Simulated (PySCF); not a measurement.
# What BHandHLYP and PBE0 cost for C5H8F4

C5H8F4 (SMILES CC(CF)CC(F)(F)F) has 17 atoms, and is taken here as neutral and with spin multiplicity 1. A TDDFT calculation at the PBE0/def2-SVPD level (256 basis functions) finished in 71 s in PySCF, on 1 thread of an Arm Neoverse V1.

Neighbour distances: C–F 1.34 to 1.37 Å, C–C 1.51 to 1.54 Å, C–H 1.09 Å. TDDFT calculations with polarisability, run with PySCF 2.14.0 (with in-house routines). Settings: density fitting. Each run used 1 thread of an Arm Neoverse V1.

| Method | Basis | Lowest singlet excitation (eV) | HOMO–LUMO gap (eV) | Wall time | Notes |
| --- | --- | --- | --- | --- | --- |
| BHandHLYP | 6-31G* (142 functions) | 10.99 | 14.25 | 20 s | 6 singlets; Tamm–Dancoff; continuum solvent, chloroform |
| PBE0 | def2-SVPD (256 functions) | 8.91 | 10.09 | 71 s | 6 singlets and 2 triplets; also fields on a grid |

No ratio is drawn from the two times, since the runs differ in settings.

Each time is the wall time of a single run on a host shared with other jobs, which makes it rough. Results belong to these settings; their convergence is not shown here.
